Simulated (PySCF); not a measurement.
# C6H6F2 at 3 levels of theory: results, times and hardware

C6H6F2 (SMILES FC1=CCC=CC1F) has 14 atoms, and is taken here as neutral and with spin multiplicity 1. An NMR calculation at the PBE0/pcSseg-1 level (166 basis functions) took 18 s in PySCF, on 1 thread of an AMD EPYC 7B13 (Zen 3). Every run below took under a minute.

Neighbour distances: C–F 1.35 to 1.40 Å, C–C 1.32 to 1.50 Å, C–H 1.08 to 1.10 Å. NMR calculations, computed with PySCF 2.14.0 (with in-house routines). Settings: pcSseg-1 (166 functions); density fitting. Hardware for each run: 1 thread of an AMD EPYC 7B13 (Zen 3).
- OLYP: 42 s; mean C shielding 74.7 ppm, mean H shielding 26.61 ppm, HOMO–LUMO gap 4.94 eV
- PBE0 (also field gradients): 18 s; mean C shielding 74.8 ppm, mean H shielding 26.59 ppm, HOMO–LUMO gap 7.16 eV
- WP04: 32 s; mean C shielding 61.7 ppm, mean H shielding 27.07 ppm, HOMO–LUMO gap 6.13 eV

On like hardware and at like settings, WP04 took about 0.75 times as long as OLYP. A ratio under one can come from fewer iterations or a quieter host. No ratio to OLYP is drawn for PBE0, since the runs differ in settings.

Times are wall-clock times, each measured once on a shared host, where other jobs can slow it. Results belong to these settings; their convergence is not shown here.
